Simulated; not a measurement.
What r²SCAN and CCSD(T) cost for C4H5Cl2N

C4H5Cl2N (SMILES N#CCC(Cl)CCl) has 12 atoms, and is taken here as neutral and with spin multiplicity 1. A run at the CCSD(T)/def2-SVP level (131 basis functions) took 17 s, on 4 threads of an Arm Neoverse V1. Every run below took under a minute.

Neighbour distances: C–Cl 1.80 to 1.81 Å, C–N 1.17 Å, C–C 1.46 to 1.54 Å, C–H 1.11 Å. Single points, computed with an electronic-structure code. Hardware for each run: 4 threads of an Arm Neoverse V1.

Method   Basis                       Energy (hartree)  Correlation energy (hartree)  Wall time  Notes
MP2      def2-TZVPP (309 functions)  −1129.15405       −1.22957                      8.1 s      15 frozen orbitals
CCSD(T)  def2-SVP (131 functions)    −1128.43335       −1.06176                      17 s       15 frozen orbitals

No ratio is drawn from the two times, since the runs differ in settings.

Another geometry was used too. Neighbour distances: C–Cl 1.79 to 1.80 Å, C–N 1.14 Å, C–C 1.44 to 1.53 Å, C–H 1.09 Å. Single point, computed with an electronic-structure code. Settings: def2-SVP (131 functions); no search from other starts. r²SCAN-D4 took 1.8 s on 4 threads of an Arm Neoverse V1. Result: energy −1129.94426 hartree.

The CCSD(T)/def2-SVP run was launched with:
    dft run input.yaml --threads 4 --pin off --max-ram 7830MiB --events-out events.jsonl --progress --plain --runs-dir runs

Each time is the wall time of a single run on a shared host, where other jobs can slow it. The times of the program are those of a development build of December 2026. Unless noted, its times include a search for a lower state from other starts. Results belong to these settings; their convergence is not shown here.
